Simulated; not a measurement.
# What HF and r²SCAN cost for C2H8Si2

C2H8Si2 has 12 atoms, and is taken here with a charge of +1 and with spin multiplicity 2. A run at the r²SCAN-D4/def2-SVP level (104 basis functions) needed 4.2 s, on 2 threads of an Arm Neoverse V1. Every run below took under ten seconds.

Neighbour distances: Si–C 1.74 to 1.85 Å, Si–H 1.44 to 1.47 Å, C–H 1.08 to 1.09 Å. No bond of normal length joins CH3Si and CH5Si, which come within 2.43 Å. Single points, computed with an electronic-structure code. Settings: unrestricted. Each run used 2 threads of an Arm Neoverse V1.
- r²SCAN-D4 (def2-SVP, 104 functions; no search from other starts): 4.2 s; energy −659.17114 hartree
- HF (STO-3G, 36 functions): 0.68 s; energy −650.27992 hartree

No ratio is drawn from the two times, since the runs differ in settings. ⟨S²⟩ of the unrestricted determinant reaches 1.43, against 0.75 for a pure spin state.

The r²SCAN-D4/def2-SVP run was launched with `dft run input.yaml --threads 2 --pin off --max-ram 4350MiB --events-out events.jsonl --progress --plain --runs-dir runs`.

Each time is the wall time of a single run on a shared host, where other jobs can slow it. The program was a development build of December 2026, and later builds may differ in speed. Unless noted, its times include a search for a lower state from other starts. Results belong to these settings; their convergence is not shown here.
